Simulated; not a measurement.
# GeH3Cl3 at 2 levels of theory: results, times and hardware

GeH3Cl3 has 7 atoms, and is taken here as neutral and with spin multiplicity 1. A geometry optimisation at the PBE0-D4/def2-SVP level (101 basis functions) needed 10 s, on 2 threads of an Intel Xeon 6975P-C (Granite Rapids).

Neighbour distances at the start: Ge–Cl 2.13 to 2.19 Å, Ge–H 1.53 Å, H–H 0.72 Å. No bond of normal length joins GeHCl3 and H2, which come within 2.58 Å. Geometry optimisation, run with an electronic-structure code. Settings: def2-SVP (101 functions). PBE0-D4 took 10 s on 2 threads of an Intel Xeon 6975P-C (Granite Rapids). Result: energy −3458.09373 hartree, dipole 1.55 D.

Neighbour distances at the start: Ge–Cl 2.16 to 2.20 Å, Ge–H 1.54 Å, H–H 0.72 Å. No bond of normal length joins GeHCl3 and H2, which come within 2.58 Å. Geometry optimisation, computed with an electronic-structure code. Settings: def2-SVP (101 functions). PBE took 48 s on 2 threads of an Arm Neoverse V1. Result: energy −3457.91319 hartree, dipole 1.60 D.

The PBE0-D4 run was launched with `dft run input.yaml --threads 2 --pin off --max-ram 3072MiB --backend cpu --events-out ev --progress --plain --runs-dir out`.

Times are wall-clock times, each measured once on a host shared with other jobs, which makes it rough. The times of the program are those of a development build of December 2026. Unless noted, its times include a search for a lower state from other starts. The results hold for the settings shown, and need not be converged.
